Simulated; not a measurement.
# C3H9Sn: results and run times by method

C3H9Sn has 13 atoms, and is taken here with a charge of −1 and with spin multiplicity 1. A run at the CCSD(T)/def2-SVPD level (164 basis functions) took 45 s, on 4 threads of an Arm Neoverse V1, building on an earlier run. Every run below took under a minute.

Neighbour distances: Sn–C 2.25 Å, C–H 1.10 Å. Single points, computed with an electronic-structure code. Settings: no search from other starts; core potential; started from an earlier run. Each run used 4 threads of an Arm Neoverse V1.

| Method | Basis | Energy (hartree) | Correlation energy (hartree) | HOMO–LUMO gap (eV) | Wall time | Notes |
| --- | --- | --- | --- | --- | --- | --- |
| PBE-D4 | def2-TZVPD (248 functions) | −333.93263 | – | 2.75 | 2.9 s | also forces |
| revPBE-D4 | def2-TZVPD (248 functions) | −334.14421 | – | 2.70 | 2.6 s |  |
| r²SCAN-D4 | def2-TZVPD (248 functions) | −334.10689 | – | 3.52 | 5.0 s |  |
| B3LYP-D4 | def2-TZVPD (248 functions) | −334.20921 | – | 3.74 | 3.9 s |  |
| HSE06-D4 | def2-TZVPD (248 functions) | −333.95148 | – | 3.35 | 3.6 s |  |
| ωB97M-V | def2-TZVPD (248 functions) | −333.96866 | – | 6.50 | 12 s |  |
| PBE-QIDH | def2-TZVPD (248 functions) | −333.73458 | – | – | 7.0 s | 7 frozen orbitals |
| MP2 | def2-TZVPD (248 functions) | −333.10487 | −0.88024 | – | 4.1 s | 7 frozen orbitals |
| RPA@PBE | def2-TZVPD (248 functions) | −333.57788 | −1.40070 | – | 8.5 s | 7 frozen orbitals |
| CCSD(T) | def2-SVPD (164 functions) | −332.78301 | −0.69377 | – | 45 s | 7 frozen orbitals |

No ratio to PBE-D4/def2-TZVPD is drawn for the higher levels, since the runs differ in settings. The highest filled level lies above zero in at least one run, where the extra charge is then held only by the finite basis.

The CCSD(T)/def2-SVPD run was launched with `dft run in.yaml --threads 4 --pin off --events-out ev --progress --plain --max-ram 3916MiB`.

Times are wall-clock times, each measured once on a shared host, where other jobs can slow it. The times of the program are those of a development build of December 2026. The results hold for the settings shown, and need not be converged.
